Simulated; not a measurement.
# What PBE and CCSD(T) cost for C4Ge2

C4Ge2 has 6 atoms, and is taken here as neutral and with spin multiplicity 1. A run at the CCSD(T)/def2-TZVPP level (220 basis functions) took 3.4 min, on 4 threads of an Arm Neoverse V2, building on an earlier run. Every run below took under five minutes.

Neighbour distances: Ge–Ge 2.55 Å, Ge–C 1.90 to 2.26 Å, C–C 1.28 to 1.34 Å. Single points, computed with an electronic-structure code. Settings: no search from other starts; started from an earlier run. Hardware for each run: 4 threads of an Arm Neoverse V2.

| Method | Basis | Energy (hartree) | Correlation energy (hartree) | HOMO–LUMO gap (eV) | Dipole (D) | Wall time | Notes |
| --- | --- | --- | --- | --- | --- | --- | --- |
| PBE-D4 | def2-TZVP (220 functions) | −4305.46645 | – | 0.62 | 1.79 | 3.1 s | also forces |
| r²SCAN-D4 | def2-TZVP (220 functions) | −4306.15393 | – | 0.82 | – | 6.0 s |  |
| B3LYP-D4 | def2-TZVP (220 functions) | −4306.36013 | – | 1.75 | – | 4.6 s |  |
| PBE0-D4 | def2-TZVP (220 functions) | −4305.54838 | – | 2.09 | – | 6.0 s |  |
| r²SCAN0-D4 | def2-TZVP (220 functions) | −4306.07666 | – | 2.21 | – | 8.0 s |  |
| CCSD(T) | def2-TZVPP (220 functions) | −4303.11759 | −1.13525 | – | – | 3.4 min | 22 frozen orbitals |

No ratio to PBE-D4/def2-TZVP is drawn for the higher levels, since the runs differ in settings.

The CCSD(T)/def2-TZVPP run was launched with `dft run in.yaml --threads 4 --pin off --events-out ev --progress --plain --max-ram 4787MiB`.

Times are wall-clock times, each measured once on a host shared with other jobs, which makes it rough. The program was a development build of December 2026, and later builds may differ in speed. Results belong to these settings; their convergence is not shown here.
